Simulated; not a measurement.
The cost of calculations on SnNH2O

SnNH2O (SMILES O[N]=[SnH]) has 5 atoms, and is taken here as neutral and with spin multiplicity 2. A run at the r²SCAN-D4/def2-SVP level (64 basis functions) needed 1.4 s, on 1 thread of an AMD EPYC 9R45 (Zen 5). Every run below took under ten seconds.

Neighbour distances: Sn–N 1.93 Å, N–O 1.35 Å, Sn–H 1.84 Å, O–H 0.97 Å. Single points, computed with an electronic-structure code. Settings: unrestricted. Each one ran with 1 thread of an AMD EPYC 9R45 (Zen 5).

Method     Basis                    Energy (hartree)  Wall time  Notes
r²SCAN-D4  def2-SVP (64 functions)  −345.25725        1.4 s      no search from other starts; core potential
HF         STO-3G (39 functions)    −6091.93200       0.84 s

No ratio is drawn from the two times, since the runs differ in settings.

The r²SCAN-D4/def2-SVP run was launched with:
    dft run input.yaml --threads 1 --pin off --max-ram 2610MiB --events-out events.jsonl --progress --plain --runs-dir runs

Times are wall-clock times, each measured once on a shared host, where other jobs can slow it. The times of the program are those of a development build of December 2026. Unless noted, its times include a search for a lower state from other starts. Results belong to these settings; their convergence is not shown here.
